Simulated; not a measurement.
# Timings for C3H5AlZn: r²SCAN and PBE0

C3H5AlZn has 10 atoms, and is taken here as neutral and with spin multiplicity 3, which need not be its ground state. A run at the PBE0/def2-TZVPD level (250 basis functions) needed 40 s, on 2 threads of an Intel Xeon at 2.5 GHz (Skylake/Cascade Lake).

Neighbour distances include: Zn–Al 2.82 Å, Al–C 1.93 to 1.96 Å, C–C 1.22 Å, Al–H 1.59 Å. Single point, run with an electronic-structure code. Settings: def2-TZVPD (250 functions); unrestricted. PBE0 took 40 s on 2 threads of an Intel Xeon at 2.5 GHz (Skylake/Cascade Lake). Result: energy −2138.52196 hartree.

Another geometry was used too. Neighbour distances include: Zn–Al 2.51 Å, Al–C 1.97 to 1.99 Å, C–C 1.21 Å, Al–H 1.56 Å. Single point, computed with an electronic-structure code. Settings: def2-SVP (116 functions); unrestricted; no search from other starts. r²SCAN-D4 took 8.1 s on 2 threads of an Intel Xeon at 2.5 GHz (Skylake/Cascade Lake). Result: energy −2138.44611 hartree.

The PBE0/def2-TZVPD run was launched with `dft run input.yaml --threads 2 --pin off --max-ram 4350MiB --events-out events.jsonl --progress --plain --runs-dir runs`.

Each time is the wall time of a single run on a shared host, where other jobs can slow it. The program was a development build of December 2026, and later builds may differ in speed. Unless noted, its times include a search for a lower state from other starts. Results belong to these settings; their convergence is not shown here.
